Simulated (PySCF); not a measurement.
C11H13N3O4 at 3 levels of theory: results, times and hardware

C11H13N3O4 (SMILES COc1cc(C2(O)C(=O)N=C(N)N2C)ccc1O) has 31 atoms, and is taken here as neutral and with spin multiplicity 1. An NMR calculation at the B3LYP/pcSseg-1 level (371 basis functions) took 5.0 min in PySCF, on 1 thread of an AMD EPYC 9R14 (Zen 4).

Neighbour distances include: C–O 1.21 to 1.41 Å, C–N 1.32 to 1.45 Å, C–C 1.38 to 1.57 Å, O–H 0.97 Å. NMR calculations, computed with PySCF 2.14.0 (with in-house routines). Settings: pcSseg-1 (371 functions); density fitting. Hardware for each run: 1 thread of an AMD EPYC 9R14 (Zen 4).

Method  Mean C shielding (ppm)  Mean H shielding (ppm)  HOMO–LUMO gap (eV)  Wall time
PBE     63.0                    27.10                   3.60                9.2 min
B3LYP   59.3                    27.26                   5.25                5.0 min
PBE0    65.5                    27.11                   5.67                8.4 min

No ratio to PBE is drawn for B3LYP or PBE0, because of possibly different loads on the hosts. A busy host probably lengthened the runs of PBE, B3LYP and PBE0.

Each time is the wall time of a single run on a host shared with other jobs, which makes it rough. The results hold for the settings shown, and need not be converged.
